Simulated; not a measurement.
The cost of calculations on YAlSe3

The system is a crystal of composition YAlSe3. A relaxation of cell and atoms at the r²SCAN+rVV10 level (10 atoms, 6×6×6 k mesh) finished in 83 s, on 4 threads of an Arm Neoverse V2. Every run below took under five minutes.

Starting cell: 10 atoms, space group I4/mcm, edges of 6.867 Å, angles of 122.1°, 122.1° and 86.4°, 22.12 Å³ per atom. Relaxation of cell and atoms, computed with an electronic-structure code. Settings: plane waves to 500 eV with PAW; a 6×6×6 k mesh; no spin polarisation. r²SCAN+rVV10 took 83 s on 4 threads of an Arm Neoverse V2. Result: relaxed volume 22.42 Å³/atom, gap 0.62 eV.

Starting cell: 10 atoms, space group I4/mcm, edges of 7.091 Å, angles of 120.2°, 120.2° and 89.7°, 25.16 Å³ per atom. Relaxation of cell and atoms, run with an electronic-structure code. Further output: fields on a grid. Settings: plane waves to 420 eV with PAW; a 4×4×4 k mesh; no spin polarisation. PBEsol took 31 s on 4 threads of an Arm Neoverse V2. Result: relaxed volume 22.12 Å³/atom, gap 0.21 eV.

The r²SCAN+rVV10 run was launched with:
    dft run input.yaml --threads 4 --pin off --max-ram 4608MiB --backend cpu --events-out ev --progress --plain --runs-dir out

Each time is the wall time of a single run on a shared host, where other jobs can slow it. The program was a development build of December 2026, and later builds may differ in speed. Gaps are read on the k mesh, which can miss the band edges. The results hold for the settings shown, and need not be converged.
